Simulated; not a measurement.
# What PBE and RPA@PBE cost for Ge3O3

Ge3O3 has 6 atoms, and is taken here with a charge of −1 and with spin multiplicity 2. A run at the RPA@PBE/def2-TZVPD level (282 basis functions) took 24 s, on 4 threads of an Arm Neoverse V1, building on an earlier run. Every run below took under a minute.

Neighbour distances: Ge–Ge 2.50 Å, Ge–O 1.67 to 1.87 Å. Single points, computed with an electronic-structure code. Settings: def2-TZVPD (282 functions); unrestricted; no search from other starts; started from an earlier run. Hardware for each run: 4 threads of an Arm Neoverse V1.

| Method | Energy (hartree) | Correlation energy (hartree) | Wall time | Notes |
| --- | --- | --- | --- | --- |
| PBE-D4 | −6455.82601 | – | 12 s | also forces |
| r²SCAN-D4 | −6456.84082 | – | 26 s |  |
| PBE0-D4 | −6455.94593 | – | 25 s |  |
| r²SCAN0-D4 | −6456.72755 | – | 37 s |  |
| B2PLYP | −6455.74018 | – | 32 s | 30 frozen orbitals |
| MP2 | −6452.35973 | −1.43687 | 27 s | 30 frozen orbitals |
| RPA@PBE | −6452.91145 | −2.13065 | 24 s | 30 frozen orbitals |

No ratio to PBE-D4 is drawn for the higher levels, since the runs differ in settings.

The RPA@PBE run was launched with `dft run in.yaml --threads 4 --pin off --events-out ev --progress --plain --max-ram 4787MiB`.

Each time is the wall time of a single run on a host shared with other jobs, which makes it rough. The times of the program are those of a development build of December 2026. The results hold for the settings shown, and need not be converged.
